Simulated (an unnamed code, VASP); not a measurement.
What r²SCAN cost for YAlSe3

The system is a crystal of composition YAlSe3. A relaxation of cell and atoms at the r²SCAN+rVV10 level (10 atoms, 4×4×4 k mesh) finished in 28 min in VASP, with 1 MPI rank on an AMD EPYC (Zen 5).

Starting cell: 10 atoms, space group Pm-3m, edges of 6.836 Å, angles of 60°, 22.59 Å³ per atom. Relaxation of cell and atoms, computed with VASP 6.6.1. Settings: plane waves to 600 eV with PAW (Al, Se, Y_sv); a 4×4×4 k mesh; no spin polarisation. r²SCAN+rVV10 took 28 min with 1 MPI rank on an AMD EPYC (Zen 5). Result: relaxed volume 22.87 Å³/atom, no gap.

The time of r²SCAN+rVV10 includes a first step with PBE, which took 99 s.

Starting cell: 10 atoms, space group Fm-3m, edges of 7.086 Å, angles of 60°, 25.16 Å³ per atom. Relaxation of cell and atoms, computed with the unnamed code. Settings: plane waves to 420 eV with PAW; a 4×4×4 k mesh; no spin polarisation; PBEsol. Result: relaxed volume 22.59 Å³/atom, no gap.

Each step of the r²SCAN+rVV10 run was launched with:
    mpirun -np 1 vasp_std > vasp.out

Times are wall-clock times, each measured once on a shared host, where other jobs can slow it. The results hold for the settings shown, and need not be converged.
